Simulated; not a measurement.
# How long does r²SCAN take for CH7GeMgS?

CH7GeMgS has 11 atoms, and is taken here with a charge of +1 and with spin multiplicity 1. A run at the r²SCAN-D4/def2-SVP level (117 basis functions) finished in 1.8 s, on 2 threads of an Intel Xeon at 2.7 GHz. Every run below took under ten seconds.

Neighbour distances include: Mg–Ge 2.69 Å, C–S 1.61 Å, Ge–H 1.60 Å, Mg–H 1.55 to 1.84 Å. No bond of normal length joins CH2S, MgGeH3, H and H, which come within 0.98 Å. Single points, run with an electronic-structure code. Each run used 2 threads of an Intel Xeon at 2.7 GHz.

| Method | Basis | Energy (hartree) | Wall time | Notes |
| --- | --- | --- | --- | --- |
| r²SCAN-D4 | def2-SVP (117 functions) | −2716.62119 | 1.8 s | no search from other starts |
| HF | STO-3G (48 functions) | −2683.13022 | 0.28 s |  |

No cost ratio is given, since the runs differ in settings.

The r²SCAN-D4/def2-SVP run was launched with `dft run input.yaml --threads 2 --pin off --max-ram 4350MiB --events-out events.jsonl --progress --plain --runs-dir runs`.

Times are wall-clock times, each measured once on a shared host, where other jobs can slow it. The program was a development build of December 2026, and later builds may differ in speed. Unless noted, its times include a search for a lower state from other starts. Results belong to these settings; their convergence is not shown here.
